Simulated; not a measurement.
# CH4Cl at 11 levels of theory: results, times and hardware

CH4Cl has 6 atoms, and is taken here as neutral and with spin multiplicity 2. A run at the CCSD(T)/def2-TZVPP level (129 basis functions) finished in 26 s, on 2 threads of an Intel Xeon Platinum 8488C (Sapphire Rapids).

Neighbour distances: C–Cl 1.69 Å, C–H 1.08 Å, H–H 0.75 Å. No bond of normal length joins H2 and CH2Cl, which come within 3.18 Å. Single points, run with an electronic-structure code. Settings: unrestricted. Hardware for each run: 2 threads of an Intel Xeon Platinum 8488C (Sapphire Rapids).

| Method | Basis | Energy (hartree) | Correlation energy (hartree) | Wall time | Notes |
| --- | --- | --- | --- | --- | --- |
| LDA | def2-TZVPP (129 functions) | −498.73742 | – | 0.80 s |  |
| PBE-D4 | def2-TZVPP (129 functions) | −500.39713 | – | 1.7 s |  |
| B97M-V | def2-TZVPP (129 functions) | −500.52306 | – | 5.5 s |  |
| r²SCAN-D4 | def2-TZVPP (129 functions) | −500.59070 | – | 2.7 s |  |
| B3LYP-D4 | def2-TZVPP (129 functions) | −500.67327 | – | 1.5 s |  |
| PBE0-D4 | def2-TZVPP (129 functions) | −500.44214 | – | 2.0 s |  |
| ωB97M-V | def2-TZVPP (129 functions) | −500.58405 | – | 4.8 s |  |
| B2PLYP | def2-TZVPP (129 functions) | −500.47251 | – | 2.7 s | 6 frozen orbitals |
| MP2 | def2-QZVPP (247 functions) | −500.05757 | −0.40076 | 7.0 s | 6 frozen orbitals |
| RPA@PBE | def2-TZVPP (129 functions) | −500.27693 | −0.66012 | 2.5 s | 6 frozen orbitals |
| CCSD(T) | def2-TZVPP (129 functions) | −500.06508 | −0.42364 | 26 s | 6 frozen orbitals |

No ratio to PBE-D4/def2-TZVPP is drawn for the higher levels, because of different settings or searches for a lower state.

The CCSD(T)/def2-TZVPP run was launched with `dft run in.yaml --threads 2 --pin off --events-out ev --progress --plain --max-ram 4352MiB`.

Times are wall-clock times, each measured once on a shared host, where other jobs can slow it. The program was a development build of December 2026, and later builds may differ in speed. Unless noted, its times include a search for a lower state from other starts. Results belong to these settings; their convergence is not shown here.
